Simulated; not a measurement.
# The cost of calculations on CH7ClGeOSi

CH7ClGeOSi (SMILES C[O][GeH2][SiH2]Cl) has 12 atoms, and is taken here as neutral and with spin multiplicity 1. A run at the CCSD(T)/def2-SVP level (131 basis functions) needed 59 s, on 2 threads of an AMD EPYC (Zen 3). Every run below took under five minutes.

Neighbour distances include: Ge–Si 2.37 Å, Ge–O 1.79 Å, Si–Cl 2.09 Å, C–O 1.41 Å. Single points, computed with an electronic-structure code. Hardware for each run: 2 threads of an AMD EPYC (Zen 3).

| Method | Basis | Energy (hartree) | Correlation energy (hartree) | Wall time | Notes |
| --- | --- | --- | --- | --- | --- |
| MP2 | def2-TZVPP (292 functions) | −2941.71899 | −0.98225 | 31 s | 21 frozen orbitals |
| CCSD(T) | def2-SVP (131 functions) | −2940.93342 | −0.86411 | 59 s | 21 frozen orbitals |

No cost ratio is given, since the runs differ in settings.

Another geometry was used too. Neighbour distances include: Ge–Si 2.34 Å, Ge–O 1.77 Å, Si–Cl 2.01 Å, C–O 1.41 Å. Single point, run with an electronic-structure code. Settings: def2-SVP (131 functions); no search from other starts. r²SCAN-D4 took 6.3 s on 2 threads of an AMD EPYC (Zen 3). Result: energy −2943.56922 hartree, HOMO–LUMO gap 5.15 eV.

The CCSD(T)/def2-SVP run was launched with `dft run input.yaml --threads 2 --pin off --max-ram 5220MiB --events-out events.jsonl --progress --plain --runs-dir runs`.

Times are wall-clock times, each measured once on a host shared with other jobs, which makes it rough. The times of the program are those of a development build of December 2026. Unless noted, its times include a search for a lower state from other starts. The results hold for the settings shown, and need not be converged.
